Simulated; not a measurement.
The cost of calculations on AlO

AlO has 2 atoms, and is taken here with a charge of −1 and with spin multiplicity 5, which need not be its ground state. A run at the CCSDT(Q)/aug-cc-pVDZ level (50 basis functions) finished in 31 s, on 1 thread of an Intel Xeon 6975P-C (Granite Rapids). Every run below took under a minute.

Neighbour distances: Al–O 1.66 Å. Single points, run with an electronic-structure code. Settings: unrestricted.

Method     Basis                       Energy (hartree)  Correlation energy (hartree)  Wall time  Hardware                                            Notes
PBE        aug-cc-pVDZ (50 functions)  −317.28770        –                             3.2 s      1 thread, Intel Xeon 6975P-C (Granite Rapids)
B97M-V     aug-cc-pVDZ (50 functions)  −317.42007        –                             16 s       1 thread, Intel Xeon 6975P-C (Granite Rapids)
r²SCAN     aug-cc-pVDZ (50 functions)  −317.44796        –                             7.5 s      1 thread, Intel Xeon 6975P-C (Granite Rapids)       also forces
HF         aug-cc-pVDZ (50 functions)  −316.69536        –                             1.1 s      1 thread, Intel Xeon 6975P-C (Granite Rapids)
B3LYP      aug-cc-pVDZ (50 functions)  −317.51857        –                             3.0 s      1 thread, Intel Xeon 6975P-C (Granite Rapids)
CAM-B3LYP  aug-cc-pVDZ (50 functions)  −317.47474        –                             1.2 s      1 thread, Intel Xeon 6975P-C (Granite Rapids)
PBE0       aug-cc-pVDZ (50 functions)  −317.31353        –                             1.9 s      1 thread, Intel Xeon 6975P-C (Granite Rapids)       also forces
B2PLYP     aug-cc-pVDZ (50 functions)  −317.32155        –                             2.1 s      1 thread, Intel Xeon 6975P-C (Granite Rapids)       6 frozen orbitals
RPA@PBE    aug-cc-pVDZ (50 functions)  −317.00713        −0.33434                      5.5 s      1 thread, Intel Xeon 6975P-C (Granite Rapids)       6 frozen orbitals
CCSD(T)    aug-cc-pVDZ (50 functions)  −316.89688        −0.20152                      9.5 s      1 thread, Intel Xeon 6975P-C (Granite Rapids)       6 frozen orbitals; also forces
CCSD(T)    aug-cc-pVTZ (96 functions)  −316.97621        −0.25078                      32 s       1 × NVIDIA H100 + 2 threads, AMD EPYC 7R13 (Zen 3)  6 frozen orbitals; also forces
CCSDT(Q)   aug-cc-pVDZ (50 functions)  −316.89807        −0.20270                      31 s       1 thread, Intel Xeon 6975P-C (Granite Rapids)       6 frozen orbitals

No ratio to PBE/aug-cc-pVDZ is drawn for the higher levels, because of different hardware or settings or searches for a lower state. The highest filled level lies above zero in at least one run, where the extra charge is then held only by the finite basis. CCSDT(Q)/aug-cc-pVDZ lies 1.19 millihartree below CCSD(T)/aug-cc-pVDZ. A busy host probably lengthened the run of CCSD(T)/aug-cc-pVTZ.

The CCSDT(Q)/aug-cc-pVDZ run was launched with:
    dft run in.yaml --threads 1 --pin off --events-out ev --progress --plain --max-ram 2393MiB

Each time is the wall time of a single run on a shared host, where other jobs can slow it. Other jobs may have used the GPU too. The program was a development build of December 2026, and later builds may differ in speed. Unless noted, its times include a search for a lower state from other starts. The results hold for the settings shown, and need not be converged.
